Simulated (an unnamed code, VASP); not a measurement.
TlB3P4: results and run times by method

The system is a crystal of composition TlB3P4. A relaxation of cell and atoms at the r²SCAN+rVV10 level (8 atoms, 6×6×6 k mesh) took 10 min in VASP, with 1 MPI rank on an AMD EPYC (Zen 5).

Starting cell: 8 atoms, space group Im-3m, edges of 5.208 Å, angles of 109.5°, 13.59 Å³ per atom. Relaxation of cell and atoms, computed with VASP 6.6.1. Settings: plane waves to 550 eV with PAW (B, P, Tl_d); a 6×6×6 k mesh; no spin polarisation. r²SCAN+rVV10 took 10 min with 1 MPI rank on an AMD EPYC (Zen 5). Result: relaxed volume 14.19 Å³/atom, no gap.

The time of r²SCAN+rVV10 includes a first relaxation with PBE, which took 72 s.

Starting cell: 8 atoms, space group P1, edges of 5.228, 5.222 and 5.167 Å, angles of 108.3°, 110.9° and 109.9°, 13.46 Å³ per atom. Relaxation of cell and atoms, computed with the unnamed code. Further output: fields on a grid. Settings: plane waves to 420 eV with PAW; a 4×4×4 k mesh; no spin polarisation; PBEsol. Result: relaxed volume 15.30 Å³/atom, no gap.

Each step of the r²SCAN+rVV10 run was launched with:
    mpirun -np 1 vasp_std > vasp.out

Each time is the wall time of a single run on a host shared with other jobs, which makes it rough. The unnamed code was a development build of December 2026. The results hold for the settings shown, and need not be converged.
